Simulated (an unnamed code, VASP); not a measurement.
# How long does r²SCAN take for HfO2?

The system is a crystal of composition HfO2. A relaxation of cell and atoms at the r²SCAN+rVV10 level (3 atoms, 8×8×8 k mesh) finished in 51 s in the unnamed code, on 2 threads of an Intel Xeon 6975P-C (Granite Rapids).

Starting cell: 3 atoms, space group R3m, edges of 5.397 Å, angles of 33.2°, 14.01 Å³ per atom. Relaxation of cell and atoms, run with the unnamed code. Settings: plane waves to 500 eV with PAW; an 8×8×8 k mesh; no spin polarisation. r²SCAN+rVV10 took 51 s on 2 threads of an Intel Xeon 6975P-C (Granite Rapids). Result: relaxed volume 13.03 Å³/atom, gap 1.75 eV.

The cell is the same as at the start above. Single point with forces and stress, run with VASP 6.6.1. Settings: plane waves to 600 eV with PAW (Hf_pv, O); a 10×10×10 k mesh; no spin polarisation; PBEsol. Result: gap 1.60 eV, pressure −1.7 GPa, largest force 0.138 eV/Å.

The r²SCAN+rVV10 run was launched with `dft run input.yaml --threads 2 --pin off --max-ram 2211MiB --backend cpu --events-out ev --progress --plain --runs-dir out`.

Each time is the wall time of a single run on a host shared with other jobs, which makes it rough. The times of the unnamed code are those of a development build of December 2026. Gaps are read on the k mesh, which can miss the band edges. The results hold for the settings shown, and need not be converged.
